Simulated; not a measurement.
# What BLYP and CCSD(T) cost for BSi2NH5Cl

BSi2NH5Cl (SMILES BN1[SiH2][SiH]1Cl) has 10 atoms, and is taken here as neutral and with spin multiplicity 1. A run at the CCSD(T)/def2-TZVPP level (258 basis functions) finished in 1.9 min, on 4 threads of an Arm Neoverse V1. Every run below took under five minutes.

Neighbour distances include: Si–Cl 2.05 Å, Si–Si 2.23 Å, Si–N 1.74 to 1.77 Å, B–N 1.41 Å. Single points, computed with an electronic-structure code. Each one ran with 4 threads of an Arm Neoverse V1.

| Method | Basis | Energy (hartree) | Correlation energy (hartree) | HOMO–LUMO gap (eV) | Dipole (D) | Wall time | Notes |
| --- | --- | --- | --- | --- | --- | --- | --- |
| BLYP-D4 | def2-TZVPP (258 functions) | −1121.90610 | – | 4.36 | – | 2.3 s |  |
| revPBE-D4 | def2-TZVPP (258 functions) | −1121.72224 | – | 4.35 | – | 2.4 s |  |
| B97M-V | def2-TZVPP (258 functions) | −1121.66667 | – | 4.82 | – | 11 s |  |
| r²SCAN-D4 | def2-TZVPP (258 functions) | −1121.80055 | – | 4.83 | 1.57 | 5.5 s | also forces |
| BHLYP-D4 | def2-TZVPP (258 functions) | −1121.90126 | – | 8.33 | – | 3.7 s |  |
| HSE06-D4 | def2-TZVPP (258 functions) | −1121.41407 | – | 5.53 | – | 3.7 s |  |
| PBE0-D4 | def2-TZVPP (258 functions) | −1121.44014 | – | 6.30 | – | 3.6 s |  |
| B2PLYP | def2-TZVPP (258 functions) | −1121.48803 | – | – | – | 6.0 s | 17 frozen orbitals |
| MP2 | def2-QZVPP (474 functions) | −1120.37078 | −0.78387 | – | – | 21 s | 17 frozen orbitals |
| RPA@PBE | def2-TZVPP (258 functions) | −1120.74486 | −1.25967 | – | – | 5.5 s | 17 frozen orbitals |
| CCSD(T) | def2-TZVPP (258 functions) | −1120.36770 | −0.81546 | – | – | 1.9 min | 17 frozen orbitals |

With matching settings and hardware, B2PLYP/def2-TZVPP took about 2.6 times as long as BLYP-D4/def2-TZVPP, RPA@PBE/def2-TZVPP about 2.4 times and CCSD(T)/def2-TZVPP about 49 times. No ratio to BLYP-D4/def2-TZVPP is drawn for r²SCAN-D4/def2-TZVPP or MP2/def2-QZVPP, since the runs differ in settings.

The CCSD(T)/def2-TZVPP run was launched with `dft run in.yaml --threads 4 --pin off --events-out ev --progress --plain --max-ram 10444MiB`.

Times are wall-clock times, each measured once on a shared host, where other jobs can slow it. The program was a development build of December 2026, and later builds may differ in speed. Unless noted, its times include a search for a lower state from other starts. Results belong to these settings; their convergence is not shown here.
